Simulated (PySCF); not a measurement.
# How long does PBE0 take for C5H6F2S?

C5H6F2S (SMILES C#CC(F)(F)SCC) has 14 atoms, and is taken here as neutral and with spin multiplicity 1. An NMR calculation at the PBE0/pcSseg-1 level (173 basis functions) finished in 27 s in PySCF, on 1 thread of an Arm Neoverse V2. Every run below took under a minute.

Neighbour distances: C–S 1.84 Å, C–F 1.36 Å, C–C 1.20 to 1.51 Å, C–H 1.05 to 1.09 Å. NMR calculations, run with PySCF 2.14.0 (with in-house routines). Settings: density fitting.

| Method | Basis | Mean C shielding (ppm) | Mean H shielding (ppm) | HOMO–LUMO gap (eV) | Wall time | Hardware | Notes |
| --- | --- | --- | --- | --- | --- | --- | --- |
| KT2 | 3-21G (88 functions) | 148.9 | 30.59 | 5.09 | 6.6 s | 1 thread, Arm Neoverse V1 | continuum solvent, acetonitrile |
| BHandHLYP | pcSseg-0 (88 functions) | 124.5 | 31.22 | 9.59 | 6.2 s | 1 thread, Arm Neoverse V2 |  |
| PBE0 | pcSseg-1 (173 functions) | 119.6 | 29.53 | 6.98 | 27 s | 1 thread, Arm Neoverse V2 | also field gradients and fields on a grid |

No ratio to KT2/3-21G is drawn for BHandHLYP/pcSseg-0 or PBE0/pcSseg-1, since the runs differ in hardware and settings.

Times are wall-clock times, each measured once on a host shared with other jobs, which makes it rough. Results belong to these settings; their convergence is not shown here.
